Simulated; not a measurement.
# How long does MP2 take for HfHOCl2?

HfHOCl2 has 5 atoms, and is taken here as neutral and with spin multiplicity 2. A run at the MP2/def2-SVP level (87 basis functions) took 2.0 s, on 1 thread of an Intel Xeon 6975P-C (Granite Rapids). Every run below took under ten seconds.

Neighbour distances: Hf–Cl 2.36 Å, Hf–O 1.90 Å, O–H 0.96 Å. Single points, run with an electronic-structure code. Settings: def2-SVP (87 functions); unrestricted; core potential. Each one ran with 1 thread of an Intel Xeon 6975P-C (Granite Rapids).
- PBE: 2.3 s; energy −1043.65502 hartree
- HF: 2.4 s; energy −1041.79345 hartree
- B3LYP: 3.9 s; energy −1044.13713 hartree
- MP2 (11 frozen orbitals): 2.0 s; energy −1042.43705 hartree, correlation energy −0.64361 hartree

No ratio to PBE is drawn for B3LYP or MP2, because of different settings or searches for a lower state.

The MP2 run was launched with `dft run molecule.yaml --threads 1 --pin off --max-ram 3480MiB --events-out events.jsonl --progress --plain --runs-dir runs`.

Times are wall-clock times, each measured once on a host shared with other jobs, which makes it rough. The times of the program are those of a development build of December 2026. Unless noted, its times include a search for a lower state from other starts. Results belong to these settings; their convergence is not shown here.
